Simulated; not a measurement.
# Li3SbS4 at 2 levels of theory: results, times and hardware

The system is a crystal of composition Li3SbS4. A relaxation of cell and atoms at the r²SCAN+rVV10 level (8 atoms, 6×6×4 k mesh) finished in 54 s, on 4 threads of an Arm Neoverse V1. Every run below took under five minutes.

Starting cell: 8 atoms, space group C2/m, edges of 6.409, 6.409 and 6.327 Å, angles of 101.5°, 101.5° and 33.2°, 17.39 Å³ per atom. Relaxation of cell and atoms, run with an electronic-structure code. Settings: plane waves to 500 eV with PAW; a 6×6×4 k mesh; no spin polarisation. r²SCAN+rVV10 took 54 s on 4 threads of an Arm Neoverse V1. Result: relaxed volume 17.66 Å³/atom, gap 0.40 eV.

Starting cell: 8 atoms, space group P1, edges of 6.427, 6.458 and 6.380 Å, angles of 100.8°, 100.3° and 32.7°, 17.55 Å³ per atom. Relaxation of cell and atoms, run with an electronic-structure code. Further output: fields on a grid. Settings: plane waves to 420 eV with PAW; a 6×6×4 k mesh; no spin polarisation. PBEsol took 64 s on 4 threads of an Arm Neoverse V1. Result: relaxed volume 17.38 Å³/atom, no gap.

The r²SCAN+rVV10 run was launched with `dft run input.yaml --threads 4 --pin off --max-ram 4608MiB --backend cpu --events-out ev --progress --plain --runs-dir out`.

Times are wall-clock times, each measured once on a shared host, where other jobs can slow it. The program was a development build of December 2026, and later builds may differ in speed. Gaps are read on the k mesh, which can miss the band edges. The results hold for the settings shown, and need not be converged.
